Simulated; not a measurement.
# C2H8BO2 at 2 levels of theory: results, times and hardware

C2H8BO2 (SMILES COB[OH+]C) has 13 atoms, and is taken here with a charge of +1 and with spin multiplicity 1. A run at the r²SCAN-D4/def2-SVP level (110 basis functions) needed 1.5 s, on 2 threads of an Arm Neoverse V2.

Neighbour distances include: C–O 1.42 to 1.44 Å, B–O 1.30 to 1.44 Å, O–H 0.97 Å, C–H 1.09 Å. Single points, run with an electronic-structure code. Each one ran with 2 threads of an Arm Neoverse V2.
- r²SCAN-D4 (def2-SVP, 110 functions; no search from other starts): 1.5 s; energy −255.76914 hartree
- HF (STO-3G, 33 functions): 0.12 s; energy −251.45395 hartree

No ratio is drawn from the two times, since the runs differ in settings.

The r²SCAN-D4/def2-SVP run was launched with `dft run input.yaml --threads 2 --pin off --max-ram 4350MiB --events-out events.jsonl --progress --plain --runs-dir runs`.

Times are wall-clock times, each measured once on a host shared with other jobs, which makes it rough. The times of the program are those of a development build of December 2026. Unless noted, its times include a search for a lower state from other starts. Results belong to these settings; their convergence is not shown here.
